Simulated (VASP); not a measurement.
The cost of calculations on NaBiS2

The system is a crystal of composition NaBiS2. A run at the HSE06 level (4 atoms, 4×4×4 k mesh) needed 33 min in VASP, with 1 MPI rank on an Intel Xeon Platinum 8375C (Ice Lake).

Cell: 4 atoms, space group P4/mmm, edges of 4.059, 4.059 and 5.505 Å, angles of 90°, 22.67 Å³ per atom. Single point with forces and stress, run with VASP 6.6.1. Settings: plane waves to 400 eV with PAW (Bi_d, Na_pv, S); a 4×4×4 k mesh; no spin polarisation. HSE06 took 33 min with 1 MPI rank on an Intel Xeon Platinum 8375C (Ice Lake). Result: gap 0.17 eV, pressure −0.1 GPa.

The time of HSE06 includes a first step with PBE, which took 19 s.

Another cell: 4 atoms, space group P4/mmm, edges of 4.064, 4.064 and 5.535 Å, angles of 90°, 22.85 Å³ per atom. Single point with forces and stress, run with VASP 6.6.1. Settings: plane waves to 400 eV with PAW (Bi_d, Na_pv, S); a 4×4×4 k mesh; no spin polarisation. PBE0 took 29 min with 1 MPI rank on an Intel Xeon Platinum 8375C (Ice Lake). Result: gap 0.51 eV, pressure −0.8 GPa.

The time of PBE0 includes a first step with PBE, which took 17 s.

Each step of the HSE06 run was launched with:
    mpirun -np 1 vasp_std > vasp.out

Times are wall-clock times, each measured once on a shared host, where other jobs can slow it. Gaps are read on the k mesh, which can miss the band edges. Results belong to these settings; their convergence is not shown here.
